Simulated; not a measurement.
# Timings for GaSiH6F: PBE, CCSD(T) and more

GaSiH6F has 9 atoms, and is taken here as neutral and with spin multiplicity 1. A run at the CCSD(T)/def2-TZVPP level (205 basis functions) needed 57 s, on 4 threads of an Arm Neoverse V1. Every run below took under a minute.

Neighbour distances: Ga–Si 2.43 Å, Ga–H 1.57 Å, Si–H 1.49 to 1.52 Å, F–H 0.94 Å. No bond of normal length joins GaSiH5 and HF, which come within 1.73 Å. The geometry need not be a minimum. Single points, computed with an electronic-structure code. Each run used 4 threads of an Arm Neoverse V1.

| Method | Basis | Energy (hartree) | Correlation energy (hartree) | HOMO–LUMO gap (eV) | Wall time | Notes |
| --- | --- | --- | --- | --- | --- | --- |
| BLYP-D4 | def2-TZVPP (205 functions) | −2317.88943 | – | – | 1.4 s |  |
| PBE-D4 | def2-TZVPP (205 functions) | −2317.28734 | – | – | 1.4 s |  |
| B97M-V | def2-TZVPP (205 functions) | −2317.35703 | – | – | 6.5 s |  |
| r²SCAN-D4 | def2-TZVPP (205 functions) | −2317.75188 | – | – | 3.1 s |  |
| HF | STO-3G (38 functions) | −2287.96251 | – | – | 0.15 s |  |
| B3LYP-D4 | def2-TZVPP (205 functions) | −2317.92379 | – | – | 1.8 s |  |
| PBE0-D4 | def2-TZVPP (205 functions) | −2317.36019 | – | 6.33 | 2.0 s |  |
| ωB97M-V | def2-TZVPP (205 functions) | −2317.65853 | – | – | 6.5 s |  |
| B2PLYP | def2-TZVPP (205 functions) | −2317.28429 | – | – | 3.5 s | 15 frozen orbitals |
| MP2 | def2-QZVPP (396 functions) | −2316.12697 | −0.92796 | – | 13 s | 15 frozen orbitals |
| RPA@PBE | def2-TZVPP (205 functions) | −2316.16308 | −1.08040 | – | 3.3 s | 15 frozen orbitals |
| CCSD(T) | def2-TZVPP (205 functions) | −2315.84545 | −0.70064 | – | 57 s | 15 frozen orbitals |

With matching settings and hardware, B2PLYP/def2-TZVPP took about 2.4 times as long as PBE-D4/def2-TZVPP, RPA@PBE/def2-TZVPP about 2.2 times and CCSD(T)/def2-TZVPP about 39 times. No ratio to PBE-D4/def2-TZVPP is drawn for MP2/def2-QZVPP, since the runs differ in settings.

The CCSD(T)/def2-TZVPP run was launched with `dft run in.yaml --threads 4 --pin off --events-out ev --progress --plain --max-ram 9574MiB`.

Each time is the wall time of a single run on a host shared with other jobs, which makes it rough. The program was a development build of December 2026, and later builds may differ in speed. Unless noted, its times include a search for a lower state from other starts. The results hold for the settings shown, and need not be converged.
